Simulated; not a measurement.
# What PBE and CCSD(T) cost for CH3BGe

CH3BGe has 6 atoms, and is taken here as neutral and with spin multiplicity 1. A run at the CCSD(T)/def2-TZVPP level (152 basis functions) needed 22 s, on 2 threads of an Arm Neoverse V1.

Neighbour distances include: Ge–C 1.84 Å, B–Ge 2.22 Å, B–C 1.45 Å, Ge–H 1.86 Å. Single points, run with an electronic-structure code. Settings: def2-TZVPP (152 functions). Each one ran with 2 threads of an Arm Neoverse V1.
- PBE-D4: 1.5 s; energy −2141.33451 hartree
- r²SCAN-D4: 3.2 s; energy −2141.68779 hartree
- B3LYP-D4: 2.2 s; energy −2141.80214 hartree
- PBE0-D4: 2.0 s; energy −2141.39463 hartree, HOMO–LUMO gap 5.52 eV
- ωB97M-V: 7.0 s; energy −2141.59151 hartree
- CCSD(T) (11 frozen orbitals): 22 s; energy −2140.17933 hartree, correlation energy −0.54473 hartree

On like hardware and at like settings, r²SCAN-D4 took about 2.1 times as long as PBE-D4, ωB97M-V about 4.7 times and CCSD(T) about 14 times.

The CCSD(T) run was launched with `dft run in.yaml --threads 2 --pin off --events-out ev --progress --plain --max-ram 4352MiB`.

Times are wall-clock times, each measured once on a shared host, where other jobs can slow it. The times of the program are those of a development build of December 2026. Unless noted, its times include a search for a lower state from other starts. The results hold for the settings shown, and need not be converged.
